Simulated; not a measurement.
# The cost of calculations on AgSbH3

AgSbH3 has 5 atoms, and is taken here with a charge of +1 and with spin multiplicity 1. A run at the CCSD(T)/def2-TZVPPD level (163 basis functions) took 31 s, on 4 threads of an AMD EPYC 9B14. Every run below took under a minute.

Neighbour distances: Ag–Sb 2.64 Å, Sb–H 1.68 Å. Single points, run with an electronic-structure code. Settings: core potential. Hardware for each run: 4 threads of an AMD EPYC 9B14.

| Method | Basis | Energy (hartree) | Correlation energy (hartree) | HOMO–LUMO gap (eV) | Wall time | Notes |
| --- | --- | --- | --- | --- | --- | --- |
| PBE-D4 | def2-TZVPPD (163 functions) | −388.78725 | – | – | 0.80 s |  |
| revPBE-D4 | def2-TZVPPD (163 functions) | −388.89967 | – | – | 0.90 s |  |
| B97M-V | def2-TZVPPD (163 functions) | −388.77773 | – | – | 3.4 s |  |
| r²SCAN-D4 | def2-TZVPPD (163 functions) | −388.92488 | – | – | 1.4 s |  |
| B3LYP-D4 | def2-TZVPPD (163 functions) | −388.92992 | – | – | 1.1 s |  |
| HSE06-D4 | def2-TZVPPD (163 functions) | −388.78528 | – | – | 1.4 s |  |
| PBE0-D4 | def2-TZVPPD (163 functions) | −388.78848 | – | 5.67 | 1.1 s |  |
| B2PLYP | def2-TZVPPD (163 functions) | −388.48808 | – | – | 2.5 s | 4 frozen orbitals |
| MP2 | def2-QZVPPD (275 functions) | −388.23905 | −1.33178 | – | 3.9 s | 4 frozen orbitals |
| CCSD(T) | def2-TZVPPD (163 functions) | −387.92191 | −1.01814 | – | 31 s | 4 frozen orbitals |

With matching settings and hardware, PBE0-D4/def2-TZVPPD took about 0.33 times as long as B97M-V/def2-TZVPPD, B2PLYP/def2-TZVPPD about 0.75 times and CCSD(T)/def2-TZVPPD about 9.1 times. A ratio under one can come from fewer iterations or a quieter host. No ratio to B97M-V/def2-TZVPPD is drawn for MP2/def2-QZVPPD, since the runs differ in settings.

The CCSD(T)/def2-TZVPPD run was launched with `dft run in.yaml --threads 4 --pin off --events-out ev --progress --plain --max-ram 9574MiB`.

Times are wall-clock times, each measured once on a host shared with other jobs, which makes it rough. The program was a development build of December 2026, and later builds may differ in speed. Unless noted, its times include a search for a lower state from other starts. The results hold for the settings shown, and need not be converged.
